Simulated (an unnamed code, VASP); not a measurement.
# What PBE and G₀W₀@PBE cost for AlSiCN

The system is a crystal of composition AlSiCN. A run at the G₀W₀@PBE level (4 atoms, 6×6×4 k mesh) took 16 min in the unnamed code, on 2 threads of an Arm Neoverse N1.

Cell: 4 atoms, space group P3m1, edges of 3.091, 3.091 and 5.022 Å, angles of 90°, 90° and 120°, 10.39 Å³ per atom. Single points, computed with the unnamed code. Settings: no spin polarisation.

| Method | Basis | k mesh | Gap (eV) | Pressure (GPa) | Largest force (eV/Å) | Correlation energy (eV/atom) | Wall time | Hardware | Notes |
| --- | --- | --- | --- | --- | --- | --- | --- | --- | --- |
| PBE | PAW, 420 eV | 6×6×4 | 3.40 | 4.1 | 0.123 | – | 0.93 s | 4 threads, Arm Neoverse N1 | also forces and stress |
| r²SCAN | PAW, 500 eV | 12×12×6 | 3.88 | 0.0 | 0.004 | – | 14 s | 2 threads, Arm Neoverse N1 | also forces, stress, bands on a path and fields on a grid |
| HF | PAW, 420 eV | 6×6×4 | 11.18 | 0.1 | 0.223 | – | 79 s | 2 threads, Arm Neoverse N1 | also forces, stress, bands on a path and fields on a grid |
| HSE06 | PAW, 420 eV | 6×6×4 | 4.41 | −0.9 | 0.056 | – | 64 s | 2 threads, Arm Neoverse N1 | also forces, stress and bands on a path |
| PBE0 | PAW, 420 eV | 6×6×4 | 5.14 | −1.0 | 0.056 | – | 63 s | 2 threads, Arm Neoverse N1 | also forces, stress and bands on a path |
| RPA@PBE | norm-conserving potentials, 1240 eV | 6×6×2 | – | – | – | −6.697 | 6.7 min | 1 × NVIDIA H100 + 2 threads, AMD EPYC 7R13 (Zen 3) | response to 351 eV, extrapolated |
| G₀W₀@PBE | PAW, 420 eV | 6×6×4 | 4.54 | – | – | – | 16 min | 2 threads, Arm Neoverse N1 | 307 empty bands; screening to 220 eV; contour deformation |

No ratio to PBE is drawn for the higher levels, since the runs differ in hardware and settings. The gap is 1.01 eV wider with HSE06 than with PBE. The 4.54 eV of G₀W₀@PBE is a quasiparticle gap; its starting point has 3.40 eV. A busy host probably lengthened the run of RPA@PBE.

Starting cell: 4 atoms, space group P3m1, edges of 3.110, 3.110 and 5.057 Å, angles of 90°, 90° and 120°, 10.59 Å³ per atom. Relaxations of cell and atoms, computed with VASP 6.6.1. Settings: a 12×12×4 k mesh; no spin polarisation.

| Method | Basis | Relaxed volume (Å³/atom) | Gap (eV) |
| --- | --- | --- | --- |
| PBEsol | PAW (Al, C, N, Si), 600 eV | 10.42 | 3.26 |
| r²SCAN | PAW (Al, C, N, Si), 660 eV | 10.37 | 3.88 |

r²SCAN includes a first relaxation with PBE.

Starting cell: 4 atoms, space group P3m1, edges of 3.091, 3.091 and 5.022 Å, angles of 90°, 90° and 120°, 10.39 Å³ per atom. Relaxation of cell and atoms, run with the unnamed code. Settings: plane waves to 420 eV with PAW; a 6×6×4 k mesh; no spin polarisation. HSE06 took 2.2 min on 2 threads of an Arm Neoverse N1. Result: relaxed volume 10.35 Å³/atom, gap 4.42 eV.

The G₀W₀@PBE run was launched with `dft run input.yaml --threads 2 --pin off --max-ram 2211MiB --backend cpu --events-out ev --progress --plain --runs-dir out`.

Times are wall-clock times, each measured once on a host shared with other jobs, which makes it rough. Other jobs may have used the GPU too. The unnamed code was a development build of December 2026, and later builds may differ in speed. Gaps are read on the k mesh, which can miss the band edges. Results belong to these settings; their convergence is not shown here.
